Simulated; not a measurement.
NbH4O4F: results and run times by method

NbH4O4F has 10 atoms, and is taken here as neutral and with spin multiplicity 1. A run at the r²SCAN-D4/def2-SVP level (121 basis functions) took 0.94 s, on 2 threads of an AMD EPYC 9R45 (Zen 5). Every run below took under ten seconds.

Neighbour distances: Nb–O 1.74 to 1.80 Å, Nb–H 2.38 Å, F–H 1.07 Å, O–H 0.96 Å. Single points, run with an electronic-structure code. Each run used 2 threads of an AMD EPYC 9R45 (Zen 5).

Method     Basis                     Energy (hartree)  HOMO–LUMO gap (eV)  Wall time  Notes
r²SCAN-D4  def2-SVP (121 functions)  −459.87580        6.03                0.94 s     no search from other starts; core potential
HF         STO-3G (56 functions)     −4111.91264       –                   0.22 s

No ratio is drawn from the two times, since the runs differ in settings.

The r²SCAN-D4/def2-SVP run was launched with:
    dft run input.yaml --threads 2 --pin off --max-ram 5220MiB --events-out events.jsonl --progress --plain --runs-dir runs

Each time is the wall time of a single run on a host shared with other jobs, which makes it rough. The program was a development build of December 2026, and later builds may differ in speed. Unless noted, its times include a search for a lower state from other starts. Results belong to these settings; their convergence is not shown here.
